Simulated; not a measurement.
# How long does CCSD(T) take for CH3Cl2MoNO?

CH3Cl2MoNO (SMILES C[N]=[Mo](=[O])([Cl])[Cl]) has 9 atoms, and is taken here as neutral and with spin multiplicity 1. A run at the CCSD(T)/def2-TZVPP level (275 basis functions) took 5.7 min, on 4 threads of an Intel Xeon Platinum 8488C (Sapphire Rapids). Every run below took under ten minutes.

Neighbour distances include: Mo–Cl 2.26 Å, Mo–O 1.67 Å, Mo–N 1.71 Å, C–N 1.42 Å. Single points, run with an electronic-structure code. Settings: core potential. Each run used 4 threads of an Intel Xeon Platinum 8488C (Sapphire Rapids).

| Method | Basis | Energy (hartree) | Correlation energy (hartree) | HOMO–LUMO gap (eV) | Dipole (D) | Wall time | Notes |
| --- | --- | --- | --- | --- | --- | --- | --- |
| BLYP-D4 | def2-TZVPP (275 functions) | −1158.76513 | – | 3.40 | – | 2.2 s |  |
| revPBE-D4 | def2-TZVPP (275 functions) | −1158.67527 | – | 3.44 | – | 2.2 s |  |
| B97M-V | def2-TZVPP (275 functions) | −1158.53023 | – | 3.82 | – | 7.5 s |  |
| r²SCAN-D4 | def2-TZVPP (275 functions) | −1158.69425 | – | 3.73 | 3.06 | 4.5 s | also forces |
| HSE06-D4 | def2-TZVPP (275 functions) | −1158.25958 | – | 4.67 | – | 4.1 s |  |
| PBE0-D4 | def2-TZVPP (275 functions) | −1158.28351 | – | 5.44 | – | 3.8 s |  |
| r²SCAN0-D4 | def2-TZVPP (275 functions) | −1158.57865 | – | 5.66 | – | 5.5 s |  |
| B2PLYP | def2-TZVPP (275 functions) | −1158.33477 | – | – | – | 7.5 s | 13 frozen orbitals |
| MP2 | def2-QZVPP (482 functions) | −1157.45075 | −1.76031 | – | – | 25 s | 13 frozen orbitals |
| RPA@PBE | def2-TZVPP (275 functions) | −1157.91776 | −2.35968 | – | – | 8.5 s | 13 frozen orbitals |
| CCSD(T) | def2-TZVPP (275 functions) | −1157.31912 | −1.66748 | – | – | 5.7 min | 13 frozen orbitals |

On like hardware and at like settings, B2PLYP/def2-TZVPP took about 3.5 times as long as BLYP-D4/def2-TZVPP, RPA@PBE/def2-TZVPP about 3.9 times and CCSD(T)/def2-TZVPP about 160 times. No ratio to BLYP-D4/def2-TZVPP is drawn for r²SCAN-D4/def2-TZVPP or MP2/def2-QZVPP, since the runs differ in settings.

The CCSD(T)/def2-TZVPP run was launched with `dft run in.yaml --threads 4 --pin off --events-out ev --progress --plain --max-ram 11315MiB`.

Each time is the wall time of a single run on a host shared with other jobs, which makes it rough. The times of the program are those of a development build of December 2026. Unless noted, its times include a search for a lower state from other starts. The results hold for the settings shown, and need not be converged.
